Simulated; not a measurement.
# The cost of calculations on Cd3ZnSe4

The system is a crystal of composition Cd3ZnSe4. A run at the r²SCAN level (8 atoms, 4×4×4 k mesh) finished in 11 s, on 2 threads of an AMD EPYC 7R13 (Zen 3). Every run below took under a minute.

Cell: 8 atoms, space group Pm-3m, edges of 5.610 Å, angles of 90°, 22.07 Å³ per atom. Single points with forces, stress and bands on a path, run with an electronic-structure code. Settings: a 4×4×4 k mesh; no spin polarisation. Each run used 2 threads of an AMD EPYC 7R13 (Zen 3).

| Method | Basis | Gap (eV) | Pressure (GPa) | Wall time | Notes |
| --- | --- | --- | --- | --- | --- |
| PBE | PAW, 420 eV | none | 1.8 | 10 s |  |
| r²SCAN | PAW, 500 eV | none | 0.0 | 11 s | also fields on a grid |

No ratio is drawn from the two times, since the runs differ in settings.

Starting cell: 8 atoms, space group Pm-3m, edges of 5.661 Å, angles of 90°, 22.68 Å³ per atom. Relaxation of cell and atoms, computed with an electronic-structure code. Settings: plane waves to 500 eV with PAW; a 4×4×4 k mesh; no spin polarisation. r²SCAN took 34 s on 2 threads of an AMD EPYC 7R13 (Zen 3). Result: relaxed volume 22.07 Å³/atom, no gap.

The r²SCAN (single point) run was launched with `dft run input.yaml --threads 2 --pin off --max-ram 29491MiB --backend cpu --events-out ev --progress --plain --runs-dir out`.

Times are wall-clock times, each measured once on a shared host, where other jobs can slow it. The times of the program are those of a development build of December 2026. Results belong to these settings; their convergence is not shown here.
